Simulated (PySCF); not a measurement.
# How long does B3LYP take for AlNH4Br2?

AlNH4Br2 (SMILES [NH3+][AlH-]([Br])[Br]) has 8 atoms, and is taken here as neutral and with spin multiplicity 1. An NMR calculation at the B3LYP/pcSseg-2 level (261 basis functions) finished in 47 s in PySCF, on 1 thread of an Arm Neoverse V2.

Neighbour distances: Al–Br 2.29 Å, Al–N 2.03 Å, Al–H 1.58 Å, N–H 1.02 Å. NMR calculations, run with PySCF 2.14.0 (with in-house routines). Settings: pcSseg-2 (261 functions); density fitting. Hardware for each run: 1 thread of an Arm Neoverse V2.

| Method | Mean H shielding (ppm) | HOMO–LUMO gap (eV) | Wall time |
| --- | --- | --- | --- |
| KT3 | 28.55 | 5.04 | 39 s |
| PBE | 28.34 | 5.14 | 40 s |
| B3LYP | 28.51 | 6.54 | 47 s |
| LC-ωPBE | 28.44 | 11.77 | 50 s |
| PBE0 | 28.35 | 7.16 | 36 s |

On like hardware and at like settings, B3LYP took about 1.2 times as long as PBE. No ratio to PBE is drawn for LC-ωPBE or PBE0, because of possibly different loads on the hosts.

Times are wall-clock times, each measured once on a host shared with other jobs, which makes it rough. The results hold for the settings shown, and need not be converged.
